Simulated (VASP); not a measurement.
# The cost of calculations on Pb3SnSe4

The system is a crystal of composition Pb3SnSe4. A relaxation of cell and atoms at the r²SCAN level (8 atoms, 4×4×4 k mesh) finished in 21 min in VASP, with 1 MPI rank on an AMD EPYC (Zen 5).

Starting cell: 8 atoms, space group Pm-3m, edges of 6.095 Å, angles of 90°, 28.30 Å³ per atom. Relaxations of cell and atoms, computed with VASP 6.6.1. Settings: a 4×4×4 k mesh; no spin polarisation.

| Method | Basis | Relaxed volume (Å³/atom) | Gap (eV) | Wall time | Hardware |
| --- | --- | --- | --- | --- | --- |
| LDA | PAW (Pb_d, Se, Sn_d), 500 eV | 27.10 | none | 3.7 min | 1 MPI rank, Intel Xeon |
| r²SCAN | PAW (Pb_d, Se, Sn_d), 550 eV | 28.96 | none | 21 min | 1 MPI rank, AMD EPYC (Zen 5) |

No cost ratio is given, since the runs differ in hardware and settings. The time of r²SCAN includes a first relaxation with PBE, which took 3.6 min.

Each step of the r²SCAN run was launched with `mpirun -np 1 vasp_std > vasp.out`.

Times are wall-clock times, each measured once on a shared host, where other jobs can slow it. Results belong to these settings; their convergence is not shown here.
